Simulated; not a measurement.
# How long does PBE0 take for Ge6Si4?

Ge6Si4 has 10 atoms, and is taken here as neutral and with spin multiplicity 1. A run at the PBE0-D4/def2-TZVP level (436 basis functions) finished in 2.3 min, on 4 threads of an Intel Xeon at 2.5 GHz, building on an earlier run.

Neighbour distances: Ge–Ge 2.52 to 2.96 Å, Ge–Si 2.41 to 2.79 Å, Si–Si 2.33 to 2.58 Å. Single points, run with an electronic-structure code. Settings: def2-TZVP (436 functions); no search from other starts; started from an earlier run. Hardware for each run: 4 threads of an Intel Xeon at 2.5 GHz.
- PBE-D4 (also forces): 40 s; energy −13617.82195 hartree, HOMO–LUMO gap 2.32 eV, dipole 0.73 D
- r²SCAN-D4: 69 s; energy −13620.06092 hartree, HOMO–LUMO gap 2.59 eV
- PBE0-D4: 2.3 min; energy −13618.19816 hartree, HOMO–LUMO gap 3.65 eV

No ratio to PBE-D4 is drawn for r²SCAN-D4 or PBE0-D4, since the runs differ in settings.

The PBE0-D4 run was launched with `dft run in.yaml --threads 4 --pin off --events-out ev --progress --plain --max-ram 6963MiB`.

Each time is the wall time of a single run on a host shared with other jobs, which makes it rough. The program was a development build of December 2026, and later builds may differ in speed. The results hold for the settings shown, and need not be converged.
